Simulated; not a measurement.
How long does r²SCAN take for C7H8O?

C7H8O (SMILES C#CC(C=C)=COC) has 16 atoms, and is taken here as neutral and with spin multiplicity 1. A run at the r²SCAN-D4/def2-SVP level (152 basis functions) finished in 2.5 s, on 2 threads of an Arm Neoverse V2. Every run below took under ten seconds.

Neighbour distances: C–O 1.35 to 1.41 Å, C–C 1.20 to 1.45 Å, C–H 1.05 to 1.10 Å. Single points, computed with an electronic-structure code. Each one ran with 2 threads of an Arm Neoverse V2.

Method     Basis                     Energy (hartree)  HOMO–LUMO gap (eV)  Wall time  Notes
r²SCAN-D4  def2-SVP (152 functions)  −346.19582        3.66                2.5 s      no search from other starts
HF         STO-3G (48 functions)     −340.16456        –                   0.24 s

No cost ratio is given, since the runs differ in settings.

The r²SCAN-D4/def2-SVP run was launched with:
    dft run input.yaml --threads 2 --pin off --max-ram 5220MiB --events-out events.jsonl --progress --plain --runs-dir runs

Each time is the wall time of a single run on a shared host, where other jobs can slow it. The times of the program are those of a development build of December 2026. Unless noted, its times include a search for a lower state from other starts. The results hold for the settings shown, and need not be converged.
